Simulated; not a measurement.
# How long does r²SCAN take for TaF?

The system is a crystal of composition TaF. A run at the r²SCAN level (4 atoms, 14×14×6 k mesh) finished in 52 s, on 1 thread of an Arm Neoverse V2. Every run below took under five minutes.

Cell: 4 atoms, space group C2/m, edges of 2.886, 2.886 and 8.647 Å, angles of 98.9°, 98.9° and 64°, 15.91 Å³ per atom. Single points with forces and stress, run with an electronic-structure code. Settings: a 14×14×6 k mesh; no spin polarisation. Hardware for each run: 1 thread of an Arm Neoverse V2.

| Method | Basis | Gap (eV) | Pressure (GPa) | Largest force (eV/Å) | Wall time | Notes |
| --- | --- | --- | --- | --- | --- | --- |
| PBE | PAW, 420 eV | none | 0.0 | 0.001 | 2.0 min | also bands on a path, DOS, Bader charges, populations and fields on a grid |
| r²SCAN | PAW, 500 eV | none | −3.9 | 0.336 | 52 s |  |

No cost ratio is given, since the runs differ in settings.

The r²SCAN run was launched with `dft run input.yaml --threads 1 --pin off --max-ram 2560MiB --backend cpu --events-out ev --progress --plain --runs-dir out`.

Times are wall-clock times, each measured once on a host shared with other jobs, which makes it rough. The program was a development build of December 2026, and later builds may differ in speed. The results hold for the settings shown, and need not be converged.
